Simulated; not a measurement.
# How long does CCSD(T) take for CH4Cl2OSTi?

CH4Cl2OSTi (SMILES C[S][Ti]([OH])([Cl])[Cl]) has 10 atoms, and is taken here as neutral and with spin multiplicity 1. A run at the CCSD(T)/def2-TZVPP level (308 basis functions) took 9.1 s, on one NVIDIA H100 GPU and 2 threads of an AMD EPYC 7R13 (Zen 3). Every run below took under ten seconds.

Neighbour distances include: Ti–Cl 2.20 Å, Ti–S 2.25 Å, Ti–O 1.74 Å, C–S 1.82 Å. Single points, computed with an electronic-structure code. Each run used one NVIDIA H100 GPU and 2 threads of an AMD EPYC 7R13 (Zen 3).

| Method | Basis | Energy (hartree) | Correlation energy (hartree) | HOMO–LUMO gap (eV) | Dipole (D) | Wall time | Notes |
| --- | --- | --- | --- | --- | --- | --- | --- |
| PBE-D4 | def2-TZVPP (308 functions) | −2283.26046 | – | 2.68 | 1.19 | 4.4 s | also forces |
| r²SCAN-D4 | def2-TZVPP (308 functions) | −2283.97525 | – | 2.99 | 1.18 | 4.3 s | also forces |
| B3LYP-D4 | def2-TZVPP (308 functions) | −2284.21872 | – | 4.29 | 1.19 | 4.8 s | also forces |
| PBE0-D4 | def2-TZVPP (308 functions) | −2283.36693 | – | 4.75 | – | 3.7 s |  |
| ωB97X-V | def2-TZVPP (308 functions) | −2283.76168 | – | 9.14 | – | 6.5 s |  |
| B2PLYP | def2-TZVPP (308 functions) | −2283.50343 | – | – | – | 3.2 s | 22 frozen orbitals |
| MP2 | def2-QZVPP (537 functions) | −2281.89921 | −1.54040 | – | – | 6.5 s | 22 frozen orbitals |
| CCSD(T) | def2-TZVPP (308 functions) | −2281.84059 | −1.53882 | – | – | 9.1 s | 22 frozen orbitals |

No ratio to PBE-D4/def2-TZVPP is drawn for the higher levels, because of different settings or a GPU on a shared host.

The CCSD(T)/def2-TZVPP run was launched with `dft run in.yaml --threads 2 --pin off --events-out ev --progress --plain --max-ram 22528MiB --backend cuda --devices 0, --max-vram 18GiB`.

Times are wall-clock times, each measured once on a shared host, where other jobs can slow it. Other jobs may have used the GPU too. The program was a development build of December 2026, and later builds may differ in speed. Unless noted, its times include a search for a lower state from other starts. The results hold for the settings shown, and need not be converged.
